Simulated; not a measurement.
AlB2H2F: results and run times by method

AlB2H2F (SMILES B=[B][AlH][F]) has 6 atoms, and is taken here as neutral and with spin multiplicity 3, which need not be its ground state. A run at the CCSD(T)/def2-TZVPP level (163 basis functions) finished in 10 min, on 1 thread of an Intel Xeon at 2.5 GHz (Skylake/Cascade Lake).

Neighbour distances include: Al–F 1.67 Å, Al–B 2.08 Å, B–B 1.54 Å, Al–H 1.58 Å. Single points, run with an electronic-structure code. Settings: unrestricted. Hardware for each run: 1 thread of an Intel Xeon at 2.5 GHz (Skylake/Cascade Lake).

Method   Basis                       Energy (hartree)  Correlation energy (hartree)  Dipole (D)  Wall time  Notes
PBE0     def2-TZVPD (175 functions)  −392.89722        –                             2.24        20 s       also forces
CCSD(T)  def2-TZVPP (163 functions)  −392.45231        −0.52140                      –           10 min     8 frozen orbitals

No ratio is drawn from the two times, since the runs differ in settings.

The CCSD(T)/def2-TZVPP run was launched with:
    dft run input.yaml --threads 1 --pin off --max-ram 2610MiB --events-out events.jsonl --progress --plain --runs-dir runs

Each time is the wall time of a single run on a host shared with other jobs, which makes it rough. The program was a development build of December 2026, and later builds may differ in speed. Unless noted, its times include a search for a lower state from other starts. The results hold for the settings shown, and need not be converged.
